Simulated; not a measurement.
C3H5AlZn at 2 levels of theory: results, times and hardware

C3H5AlZn has 10 atoms, and is taken here as neutral and with spin multiplicity 1. A run at the r²SCAN-D4/def2-SVP level (116 basis functions) needed 4.2 s, on 2 threads of an Intel Xeon at 2.5 GHz (Skylake/Cascade Lake).

Neighbour distances include: Zn–C 1.92 Å, Al–C 2.00 to 2.33 Å, C–C 1.22 to 1.46 Å, Zn–H 1.49 Å. Single points, run with an electronic-structure code. Each one ran with 2 threads of an Intel Xeon at 2.5 GHz (Skylake/Cascade Lake).

Method     Basis                     Energy (hartree)  HOMO–LUMO gap (eV)  Wall time  Notes
r²SCAN-D4  def2-SVP (116 functions)  −2138.53290       4.86                4.2 s      no search from other starts
HF         STO-3G (47 functions)     −2111.22743       –                   6.0 s

No ratio is drawn from the two times, since the runs differ in settings.

The r²SCAN-D4/def2-SVP run was launched with:
    dft run input.yaml --threads 2 --pin off --max-ram 4350MiB --events-out events.jsonl --progress --plain --runs-dir runs

Times are wall-clock times, each measured once on a host shared with other jobs, which makes it rough. The program was a development build of December 2026, and later builds may differ in speed. Unless noted, its times include a search for a lower state from other starts. The results hold for the settings shown, and need not be converged.
